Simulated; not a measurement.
# How long does HSE06 take for MgAl31O47?

The system is a supercell of composition MgAl31O47 with a charge of −1 per cell. A run at the HSE06 level (79 atoms, 1×1×1 k mesh) needed 5.9 s, on one NVIDIA H100 GPU and 4 threads of an AMD EPYC 7R13 (Zen 3), building on an earlier run. Every run below took under ten seconds.

Cell: 79 atoms, edges of 10.361 Å, angles of 55.3°, 8.87 Å³ per atom. Single points with forces, computed with an electronic-structure code. Settings: no spin polarisation. Each one ran with one NVIDIA H100 GPU and 4 threads of an AMD EPYC 7R13 (Zen 3).

| Method | Basis | k mesh | Gap (eV) | Largest force (eV/Å) | Wall time | Notes |
| --- | --- | --- | --- | --- | --- | --- |
| PBE | PAW (an earlier set), 420 eV | 2×2×2 shifted | 3.63 | 0.121 | 4.5 s | started from an earlier run; also populations and analysis of states |
| r²SCAN | PAW (an earlier set), 500 eV | 1×1×1 | 4.25 | 0.193 | 2.1 s |  |
| HSE06 | PAW (an earlier set), 420 eV | 1×1×1 | 4.84 | 0.213 | 5.9 s | started from an earlier run; also populations and analysis of states |

No ratio to PBE is drawn for r²SCAN or HSE06, since the runs differ in settings.

Each time is the wall time of a single run on a shared host, where other jobs can slow it. Other jobs may have used the GPU too. The program was a development build of December 2026, and later builds may differ in speed. Gaps lie between the cell's highest filled and lowest empty level on the k mesh. The 1×1×1 mesh is coarse, and a denser one would cost more. The results hold for the settings shown, and need not be converged.
